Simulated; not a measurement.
The cost of calculations on LuY2

The system is a crystal of composition LuY2. A run at the r²SCAN level (6 atoms, 12×12×2 k mesh) finished in 39 s, on 1 thread of an Intel Xeon Platinum 8488C (Sapphire Rapids). Every run below took under five minutes.

Cell: 6 atoms, space group P6_3/mmc, edges of 3.608, 3.608 and 16.811 Å, angles of 90°, 90° and 120°, 31.58 Å³ per atom. Single points with forces and stress, computed with an electronic-structure code. Settings: a 12×12×2 k mesh; no spin polarisation. Each one ran with 1 thread of an Intel Xeon Platinum 8488C (Sapphire Rapids).

Method  Basis        Gap (eV)  Pressure (GPa)  Largest force (eV/Å)  Wall time  Notes
PBE     PAW, 420 eV  none      0.0             0.001                 1.8 min    also bands on a path, DOS, Bader charges, populations and fields on a grid
r²SCAN  PAW, 500 eV  none      0.5             0.037                 39 s

No ratio is drawn from the two times, since the runs differ in settings.

The r²SCAN run was launched with:
    dft run input.yaml --threads 1 --pin off --max-ram 2560MiB --backend cpu --events-out ev --progress --plain --runs-dir out

Times are wall-clock times, each measured once on a host shared with other jobs, which makes it rough. The program was a development build of December 2026, and later builds may differ in speed. The results hold for the settings shown, and need not be converged.
